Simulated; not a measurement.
# C3H3FNa: results and run times by method

C3H3FNa has 8 atoms, and is taken here with a charge of +1 and with spin multiplicity 1. A run at the r²SCAN-D4/def2-SVP level (86 basis functions) needed 2.9 s, on 1 thread of an Arm Neoverse V1. Every run below took under ten seconds.

Neighbour distances: Na–C 2.56 Å, C–F 1.36 Å, C–C 1.21 to 1.46 Å, C–H 1.06 to 1.10 Å. Single points, computed with an electronic-structure code. Hardware for each run: 1 thread of an Arm Neoverse V1.
- r²SCAN-D4 (def2-SVP, 86 functions; no search from other starts): 2.9 s; energy −377.60587 hartree
- HF (STO-3G, 32 functions): 0.18 s; energy −371.68285 hartree

No ratio is drawn from the two times, since the runs differ in settings.

The r²SCAN-D4/def2-SVP run was launched with `dft run input.yaml --threads 1 --pin off --max-ram 2610MiB --events-out events.jsonl --progress --plain --runs-dir runs`.

Times are wall-clock times, each measured once on a host shared with other jobs, which makes it rough. The times of the program are those of a development build of December 2026. Unless noted, its times include a search for a lower state from other starts. The results hold for the settings shown, and need not be converged.
